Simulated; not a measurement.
# W33S63: results and run times by method

The system is a supercell of composition W33S63 with a charge of −1 per cell. A run at the HSE06 level (96 atoms, 1×1×1 shifted k mesh) took 5.5 min, on one NVIDIA H100 GPU and 4 threads of an AMD EPYC 7R13 (Zen 3), building on an earlier run. Every run below took under ten minutes.

Cell: 96 atoms, edges of 12.508, 12.508 and 12.165 Å, angles of 90°, 90° and 120°, 17.17 Å³ per atom. Single points with forces, run with an electronic-structure code. Settings: a 1×1×1 shifted k mesh; spin-polarised; total moment held. Hardware for each run: one NVIDIA H100 GPU and 4 threads of an AMD EPYC 7R13 (Zen 3).
- PBE (plane waves to 420 eV with PAW (an earlier set); started from an earlier run): 6.3 s; gap 0.20 eV, largest force 0.029 eV/Å, net moment 1.00 μB
- r²SCAN (plane waves to 500 eV with PAW (an earlier set)): 13 s; gap 0.34 eV, largest force 0.372 eV/Å, net moment 1.00 μB
- HSE06 (plane waves to 420 eV with PAW (an earlier set); started from an earlier run; also populations, field gradients and analysis of states): 5.5 min; largest force 0.593 eV/Å

No ratio to PBE is drawn for r²SCAN or HSE06, since the runs differ in settings. At one k point in this cell, the results of HSE06 may be off.

Each time is the wall time of a single run on a shared host, where other jobs can slow it. Other jobs may have used the GPU too. The times of the program are those of a development build of December 2026. With spin, its times can include a search for a lower state. Gaps lie between the cell's highest filled and lowest empty level on the k mesh. The results hold for the settings shown, and need not be converged.
